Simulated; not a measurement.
What PBE and PBE0 cost for C8H24Al2P2

C8H24Al2P2 has 36 atoms, and is taken here with a charge of −1 and with spin multiplicity 2. A run at the PBE0-D4/def2-SVP level (304 basis functions) needed 16 s, on 4 threads of an Intel Xeon 6975P-C (Granite Rapids).

Neighbour distances include: Al–P 2.47 to 2.48 Å, Al–C 1.99 Å, C–C 1.54 Å, P–H 1.43 Å. Single points, run with an electronic-structure code. Settings: def2-SVP (304 functions); unrestricted; no search from other starts. Each run used 4 threads of an Intel Xeon 6975P-C (Granite Rapids).

Method   Energy (hartree)  Wall time  Notes
PBE-D4   −1485.30388       8.5 s      started from an earlier run
PBE0-D4  −1485.48926       16 s

No ratio is drawn from the two times, since the runs differ in settings. The highest filled level lies above zero in at least one run, where the extra charge is then held only by the finite basis.

The PBE0-D4 run was launched with:
    dft run in.yaml --threads 4 --pin off --events-out ev --progress --plain --max-ram 6963MiB

Times are wall-clock times, each measured once on a host shared with other jobs, which makes it rough. The program was a development build of December 2026, and later builds may differ in speed. Results belong to these settings; their convergence is not shown here.
